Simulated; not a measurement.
What HF and r²SCAN cost for Si2NH3

Si2NH3 (SMILES [SiH]=N[SiH2-]) has 6 atoms, and is taken here with a charge of −1 and with spin multiplicity 2. A run at the r²SCAN-D4/def2-SVPD level (92 basis functions) needed 3.3 s, on 2 threads of an Arm Neoverse V2. Every run below took under ten seconds.

Neighbour distances: Si–N 1.66 to 1.67 Å, Si–H 1.50 to 1.57 Å. Single points, computed with an electronic-structure code. Settings: unrestricted. Hardware for each run: 2 threads of an Arm Neoverse V2.

Method     Basis                     Energy (hartree)  Wall time  Notes
r²SCAN-D4  def2-SVPD (92 functions)  −635.21543        3.3 s      no search from other starts
HF         STO-3G (26 functions)     −626.39894        0.32 s

No cost ratio is given, since the runs differ in settings. The highest filled level lies above zero in at least one run, where the extra charge is then held only by the finite basis.

The r²SCAN-D4/def2-SVPD run was launched with:
    dft run input.yaml --threads 2 --pin off --max-ram 4350MiB --events-out events.jsonl --progress --plain --runs-dir runs

Each time is the wall time of a single run on a host shared with other jobs, which makes it rough. The times of the program are those of a development build of December 2026. Unless noted, its times include a search for a lower state from other starts. Results belong to these settings; their convergence is not shown here.
